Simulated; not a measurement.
# AlSi2H6F: results and run times by method

AlSi2H6F (SMILES [F][Al]([SiH3])[SiH3]) has 10 atoms, and is taken here as neutral and with spin multiplicity 1. A run at the CCSD(T)/def2-SVP level (98 basis functions) needed 3.3 s, on 2 threads of an Arm Neoverse V2. Every run below took under ten seconds.

Neighbour distances: Al–Si 2.46 Å, Al–F 1.68 Å, Si–H 1.49 to 1.50 Å. Single points, computed with an electronic-structure code. Each run used 2 threads of an Arm Neoverse V2.
- PBE0 (def2-TZVPD, 223 functions; also forces): 6.3 s; energy −924.53672 hartree, HOMO–LUMO gap 5.19 eV, dipole 1.37 D
- MP2 (def2-TZVPP, 241 functions; 16 frozen orbitals): 3.6 s; energy −923.43452 hartree, correlation energy −0.58065 hartree
- CCSD(T) (def2-SVP, 98 functions; 16 frozen orbitals): 3.3 s; energy −922.95427 hartree, correlation energy −0.51988 hartree

No ratio to PBE0/def2-TZVPD is drawn for MP2/def2-TZVPP or CCSD(T)/def2-SVP, since the runs differ in settings.

Another geometry was used too. Neighbour distances: Al–Si 2.43 Å, Al–F 1.67 Å, Si–H 1.48 Å. Single point, computed with an electronic-structure code. Settings: def2-SVP (98 functions); no search from other starts. r²SCAN-D4 took 1.5 s on 2 threads of an Arm Neoverse V2. Result: energy −924.45329 hartree.

The CCSD(T)/def2-SVP run was launched with `dft run input.yaml --threads 2 --pin off --max-ram 4350MiB --events-out events.jsonl --progress --plain --runs-dir runs`.

Each time is the wall time of a single run on a host shared with other jobs, which makes it rough. The program was a development build of December 2026, and later builds may differ in speed. Unless noted, its times include a search for a lower state from other starts. Results belong to these settings; their convergence is not shown here.
